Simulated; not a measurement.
The cost of calculations on Sn3Bi

The system is a crystal of composition Sn3Bi. A run at the HSE06 level (4 atoms, 6×6×6 k mesh) finished in 10 min, on 1 thread of an Intel Xeon at 2.5 GHz (Skylake/Cascade Lake).

Cell: 4 atoms, space group Fm-3m, edges of 5.443 Å, angles of 60°, 28.51 Å³ per atom. Single points with forces and stress, run with an electronic-structure code. Settings: no spin polarisation.

Method  Basis        k mesh         Gap (eV)  Pressure (GPa)  Largest force (eV/Å)  Wall time  Hardware
PBE     PAW, 420 eV  6×6×6          none      0.3             0.000                 7.9 s      1 thread, Intel Xeon at 2.5 GHz (Skylake/Cascade Lake)
r²SCAN  PAW, 500 eV  6×6×6 shifted  none      −0.5            0.171                 20 s       1 thread, Arm Neoverse V1
HSE06   PAW, 420 eV  6×6×6          none      −1.4            0.000                 10 min     1 thread, Intel Xeon at 2.5 GHz (Skylake/Cascade Lake)

On like hardware and at like settings, HSE06 took about 77 times as long as PBE. No ratio to PBE is drawn for r²SCAN, since the runs differ in hardware and settings.

The starting cell is the same as above. Relaxations of cell and atoms, run with an electronic-structure code. Settings: a 10×10×10 k mesh; no spin polarisation. Hardware for each run: 1 thread of an AMD EPYC 9R45 (Zen 5).

Method  Basis        Relaxed volume (Å³/atom)  Gap (eV)  Wall time
PBE     PAW, 420 eV  28.92                     none      13 s
r²SCAN  PAW, 500 eV  28.31                     none      29 s

No ratio is drawn from the two times, since the runs differ in settings.

The HSE06 run was launched with:
    dft run input.yaml --threads 1 --pin off --max-ram 2560MiB --backend cpu --events-out ev --progress --plain --runs-dir out

Times are wall-clock times, each measured once on a shared host, where other jobs can slow it. The times of the program are those of a development build of December 2026. The results hold for the settings shown, and need not be converged.
